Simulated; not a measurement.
# PdAg2O2 at 2 levels of theory: results, times and hardware

The system is a crystal of composition PdAg2O2. A run at the r²SCAN level (5 atoms, 12×12×4 k mesh) finished in 19 s, on 1 thread of an Intel Xeon Platinum 8488C (Sapphire Rapids).

Cell: 5 atoms, space group P-3m1, edges of 3.117, 3.117 and 8.788 Å, angles of 90°, 90° and 120°, 14.79 Å³ per atom. Single points with forces and stress, run with an electronic-structure code. Settings: a 12×12×4 k mesh; no spin polarisation. Hardware for each run: 1 thread of an Intel Xeon Platinum 8488C (Sapphire Rapids).
- PBE (plane waves to 420 eV with PAW; also bands on a path, DOS, Bader charges and populations): 59 s; no gap, pressure 0.0 GPa, largest force 0.000 eV/Å
- r²SCAN (plane waves to 500 eV with PAW): 19 s; no gap, pressure −4.1 GPa, largest force 0.128 eV/Å

No ratio is drawn from the two times, since the runs differ in settings.

The r²SCAN run was launched with `dft run input.yaml --threads 1 --pin off --max-ram 2560MiB --backend cpu --events-out ev --progress --plain --runs-dir out`.

Times are wall-clock times, each measured once on a shared host, where other jobs can slow it. The program was a development build of December 2026, and later builds may differ in speed. Results belong to these settings; their convergence is not shown here.
